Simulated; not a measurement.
# GaSnH6O: results and run times by method

GaSnH6O has 9 atoms, and is taken here with a charge of +1 and with spin multiplicity 1. A run at the r²SCAN-D4/def2-SVP level (102 basis functions) needed 2.4 s, on 2 threads of an Intel Xeon Platinum 8259CL (Cascade Lake). Every run below took under ten seconds.

Neighbour distances include: Ga–Sn 2.94 Å, Ga–O 2.06 Å, Sn–H 1.98 Å, Ga–H 1.62 to 1.63 Å. Single points, run with an electronic-structure code. Hardware for each run: 2 threads of an Intel Xeon Platinum 8259CL (Cascade Lake).

| Method | Basis | Energy (hartree) | HOMO–LUMO gap (eV) | Wall time | Notes |
| --- | --- | --- | --- | --- | --- |
| r²SCAN-D4 | def2-SVP (102 functions) | −2217.38998 | 2.53 | 2.4 s | no search from other starts; core potential |
| HF | STO-3G (56 functions) | −7941.21782 | – | 0.89 s |  |

No ratio is drawn from the two times, since the runs differ in settings.

The r²SCAN-D4/def2-SVP run was launched with `dft run input.yaml --threads 2 --pin off --max-ram 4350MiB --events-out events.jsonl --progress --plain --runs-dir runs`.

Times are wall-clock times, each measured once on a host shared with other jobs, which makes it rough. The program was a development build of December 2026, and later builds may differ in speed. Unless noted, its times include a search for a lower state from other starts. Results belong to these settings; their convergence is not shown here.
